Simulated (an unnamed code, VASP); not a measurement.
# How long does HSE06 take for Na2HgSn?

The system is a crystal of composition Na2HgSn. A run at the HSE06 level (8 atoms, 3×3×1 k mesh) finished in 26 min in VASP, with 1 MPI rank on an AMD EPYC 7R13 (Zen 3).

Starting cell: 8 atoms, space group P6_3/mmc, edges of 5.093, 5.093 and 10.319 Å, angles of 90°, 90° and 120°, 28.97 Å³ per atom. Relaxation of the atoms, run with the unnamed code. Further output: DOS, Bader charges, populations and fields on a grid. Settings: plane waves to 500 eV with PAW; an 8×8×4 k mesh; no spin polarisation; started from an earlier run; r²SCAN. Result: no gap.

Another cell: 8 atoms, space group P6_3/mmc, edges of 4.949, 4.949 and 10.027 Å, angles of 90°, 90° and 120°, 26.58 Å³ per atom. Single point with forces and stress, computed with VASP 6.6.1. Settings: plane waves to 400 eV with PAW (Hg, Na_pv, Sn_d); a 3×3×1 k mesh; no spin polarisation. HSE06 took 26 min with 1 MPI rank on an AMD EPYC 7R13 (Zen 3). Result: no gap, pressure 1.1 GPa, largest force 0.101 eV/Å.

The time of HSE06 includes a first step with PBE, which took 27 s. A busy host probably lengthened the run of HSE06.

Each step of the HSE06 run was launched with `mpirun -np 1 vasp_std > vasp.out`.

Times are wall-clock times, each measured once on a shared host, where other jobs can slow it. The 3×3×1 mesh is coarse, and a denser one would cost more. Results belong to these settings; their convergence is not shown here.
